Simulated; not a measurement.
# What HF and r²SCAN cost for AlSnH3SO

AlSnH3SO (SMILES [OH][AlH][S]#[SnH]) has 7 atoms, and is taken here as neutral and with spin multiplicity 1. A run at the r²SCAN-D4/def2-SVP level (91 basis functions) finished in 1.5 s, on 1 thread of an Intel Xeon 6975P-C (Granite Rapids). Every run below took under ten seconds.

Neighbour distances include: Sn–S 2.42 Å, Al–S 2.22 Å, Al–O 1.63 Å, Sn–H 1.86 Å. Single points, run with an electronic-structure code. Hardware for each run: 1 thread of an Intel Xeon 6975P-C (Granite Rapids).

| Method | Basis | Energy (hartree) | Wall time | Notes |
| --- | --- | --- | --- | --- |
| r²SCAN-D4 | def2-SVP (91 functions) | −931.77954 | 1.5 s | no search from other starts; core potential |
| HF | STO-3G (53 functions) | −6671.09356 | 0.46 s |  |

No ratio is drawn from the two times, since the runs differ in settings.

The r²SCAN-D4/def2-SVP run was launched with `dft run input.yaml --threads 1 --pin off --max-ram 2610MiB --events-out events.jsonl --progress --plain --runs-dir runs`.

Each time is the wall time of a single run on a host shared with other jobs, which makes it rough. The times of the program are those of a development build of December 2026. Unless noted, its times include a search for a lower state from other starts. The results hold for the settings shown, and need not be converged.
